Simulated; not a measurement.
# What PBE and HSE06 cost for Pt4Se8

The system is a sheet of composition Pt4Se8. A run at the HSE06 level (12 atoms, 8×8×1 k mesh) needed 40 min, on 8 threads of an Intel Xeon Platinum 8259CL (Cascade Lake).

Cell: 12 atoms, edges of 3.727, 3.727 and 59.380 Å, angles of 90°, 90° and 120°. Single points with analysis of states, run with an electronic-structure code. Settings: no spin polarisation. Each one ran with 8 threads of an Intel Xeon Platinum 8259CL (Cascade Lake).

| Method | Basis | k mesh | Gap (eV) | Wall time |
| --- | --- | --- | --- | --- |
| PBE | PAW, 420 eV | 12×12×1 | none | 25 s |
| r²SCAN | PAW, 500 eV | 12×12×1 | none | 47 s |
| HSE06 | PAW, 420 eV | 8×8×1 | 0.04 | 40 min |

No ratio to PBE is drawn for r²SCAN or HSE06, since the runs differ in settings.

Another structure of this composition, at the start: 12 atoms, edges of 3.727, 3.727 and 35.790 Å, angles of 90°, 90° and 120°. Relaxations of the atoms and part of the cell, computed with an electronic-structure code. Further output: fields on a grid. Settings: a 12×12×1 k mesh; no spin polarisation.

| Method | Basis | Gap (eV) | Wall time | Hardware |
| --- | --- | --- | --- | --- |
| PBE-D3(BJ) | PAW, 420 eV | none | 57 s | 8 threads, Intel Xeon 6975P-C (Granite Rapids) |
| r²SCAN+rVV10 | PAW, 500 eV | 0.31 | 4.5 min | 8 threads, Intel Xeon Platinum 8375C (Ice Lake) |

No ratio is drawn from the two times, since the runs differ in hardware and settings.

The HSE06 run was launched with `dft run input.yaml --threads 8 --pin off --max-ram 28672MiB --backend cpu --events-out ev --progress --plain --runs-dir out`.

Times are wall-clock times, each measured once on a host shared with other jobs, which makes it rough. The program was a development build of December 2026, and later builds may differ in speed. Gaps are read on the k mesh, which can miss the band edges. Results belong to these settings; their convergence is not shown here.
